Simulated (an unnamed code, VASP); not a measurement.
# The cost of calculations on ZrSi2Sb4

The system is a crystal of composition ZrSi2Sb4. A relaxation of cell and atoms at the r²SCAN+rVV10 level (7 atoms, 6×6×6 k mesh) needed 2.1 h in VASP, with 1 MPI rank on an Intel Xeon.

Starting cell: 7 atoms, space group I-4, edges of 6.120 Å, angles of 111.2°, 111.2° and 106.1°, 25.15 Å³ per atom. Relaxation of cell and atoms, run with VASP 6.6.1. Settings: plane waves to 550 eV with PAW (Sb, Si, Zr_sv); a 6×6×6 k mesh; no spin polarisation. r²SCAN+rVV10 took 2.1 h with 1 MPI rank on an Intel Xeon. Result: relaxed volume 26.37 Å³/atom, gap 0.28 eV.

The time of r²SCAN+rVV10 includes a first relaxation with PBE, which took 18 min.

Starting cell: 7 atoms, space group I-4, edges of 6.955 Å, angles of 130.2°, 130.2° and 73.1°, 27.40 Å³ per atom. Relaxation of cell and atoms, run with the unnamed code. Settings: plane waves to 420 eV with PAW; a 6×6×6 k mesh; no spin polarisation; PBEsol. Result: relaxed volume 25.15 Å³/atom, gap 0.02 eV.

Each step of the r²SCAN+rVV10 run was launched with `mpirun -np 1 vasp_std > vasp.out`.

Times are wall-clock times, each measured once on a host shared with other jobs, which makes it rough. The unnamed code was a development build of December 2026. Gaps are read on the k mesh, which can miss the band edges. The results hold for the settings shown, and need not be converged.
